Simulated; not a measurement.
# How long does r²SCAN take for Be2ZnTe3?

The system is a crystal of composition Be2ZnTe3. A run at the r²SCAN level (6 atoms, 10×10×10 k mesh) took 55 s, on 4 threads of an Arm Neoverse V2, building on an earlier run. Every run below took under five minutes.

Cell: 6 atoms, space group I-4m2, edges of 9.283 Å, angles of 154.4°, 154.4° and 36.5°, 24.85 Å³ per atom. Single points, computed with an electronic-structure code. Settings: no spin polarisation. Each run used 4 threads of an Arm Neoverse V2.

| Method | Basis | k mesh | Gap (eV) | Pressure (GPa) | Largest force (eV/Å) | Wall time | Notes |
| --- | --- | --- | --- | --- | --- | --- | --- |
| LDA | PAW, 420 eV | 10×10×10 | 1.90 | −3.6 | 0.193 | 93 s | also forces, stress, bands on a path, DOS, Bader charges, populations and fields on a grid |
| PBE | PAW, 420 eV | 6×6×6 | 1.99 | 0.0 | 0.008 | 4.0 s | also forces and stress |
| r²SCAN | PAW, 500 eV | 10×10×10 | 2.36 | – | – | 55 s | started from an earlier run; also bands on a path |

No ratio to PBE is drawn for r²SCAN, since the runs differ in settings.

The r²SCAN run was launched with `dft run input.yaml --threads 4 --pin off --max-ram 8192MiB --backend cpu --events-out ev --progress --plain --runs-dir out`.

Times are wall-clock times, each measured once on a shared host, where other jobs can slow it. The program was a development build of December 2026, and later builds may differ in speed. Gaps are read on the k mesh, which can miss the band edges. Results belong to these settings; their convergence is not shown here.
